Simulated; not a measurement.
AlNH3ClF2 at 2 levels of theory: results, times and hardware

AlNH3ClF2 has 8 atoms, and is taken here as neutral and with spin multiplicity 1. A geometry optimisation at the r²SCANh/def2-SVP level (93 basis functions) needed 57 s, on 2 threads of an Intel Xeon Platinum 8488C (Sapphire Rapids).

Neighbour distances at the start: Al–F 1.65 Å, Al–N 1.86 Å, Cl–H 1.34 Å, N–H 1.01 Å. No bond of normal length joins AlNH2F2 and HCl, which come within 2.25 Å. Geometry optimisation, run with an electronic-structure code. Settings: def2-SVP (93 functions). r²SCANh took 57 s on 2 threads of an Intel Xeon Platinum 8488C (Sapphire Rapids). Result: energy −958.54930 hartree, dipole 6.51 D.

Neighbour distances at the start: Al–F 1.66 to 1.68 Å, Al–N 1.77 Å, Cl–H 1.34 Å, N–H 1.02 Å. No bond of normal length joins AlNH2F2 and HCl, which come within 2.12 Å. Geometry optimisation, run with an electronic-structure code. Settings: 6-31G* (89 functions). PBE-D4 took 5.5 s on 2 threads of an AMD EPYC 9R45 (Zen 5). Result: energy −958.43661 hartree, dipole 2.30 D.

The r²SCANh/def2-SVP run was launched with:
    dft run input.yaml --threads 2 --pin off --max-ram 3072MiB --backend cpu --events-out ev --progress --plain --runs-dir out

Each time is the wall time of a single run on a shared host, where other jobs can slow it. The times of the program are those of a development build of December 2026. Unless noted, its times include a search for a lower state from other starts. The results hold for the settings shown, and need not be converged.
